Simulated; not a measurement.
# Timings for CH2F2Si2: r²SCAN, MP2 and more

CH2F2Si2 (SMILES F[Si]C=[SiH]F) has 7 atoms, and is taken here as neutral and with spin multiplicity 1. A run at the MP2/def2-TZVPP level (205 basis functions) needed 3.3 s, on 1 thread of an AMD EPYC 9R45 (Zen 5). Every run below took under ten seconds.

Neighbour distances: Si–F 1.62 to 1.67 Å, Si–C 1.71 to 1.85 Å, Si–H 1.47 Å, C–H 1.10 Å. Single points, computed with an electronic-structure code. Each one ran with 1 thread of an AMD EPYC 9R45 (Zen 5).

| Method | Basis | Energy (hartree) | Correlation energy (hartree) | HOMO–LUMO gap (eV) | Dipole (D) | Wall time | Notes |
| --- | --- | --- | --- | --- | --- | --- | --- |
| PBE0 | def2-TZVPD (221 functions) | −817.66748 | – | 4.31 | 1.70 | 6.0 s | also forces |
| MP2 | def2-TZVPP (205 functions) | −816.81656 | −0.87061 | – | – | 3.3 s | 13 frozen orbitals |
| CCSD(T) | def2-SVP (88 functions) | −816.15199 | −0.72036 | – | – | 3.3 s | 13 frozen orbitals |

No ratio to PBE0/def2-TZVPD is drawn for MP2/def2-TZVPP or CCSD(T)/def2-SVP, since the runs differ in settings.

Another geometry was used too. Neighbour distances: Si–F 1.61 to 1.67 Å, Si–C 1.76 to 1.88 Å, Si–H 1.45 Å, C–H 1.09 Å. Single point, run with an electronic-structure code. Settings: def2-SVP (88 functions); no search from other starts. r²SCAN-D4 took 1.0 s on 1 thread of an AMD EPYC 9R45 (Zen 5). Result: energy −817.47439 hartree, HOMO–LUMO gap 2.75 eV.

The MP2/def2-TZVPP run was launched with `dft run input.yaml --threads 1 --pin off --max-ram 2610MiB --events-out events.jsonl --progress --plain --runs-dir runs`.

Each time is the wall time of a single run on a host shared with other jobs, which makes it rough. The program was a development build of December 2026, and later builds may differ in speed. Unless noted, its times include a search for a lower state from other starts. The results hold for the settings shown, and need not be converged.
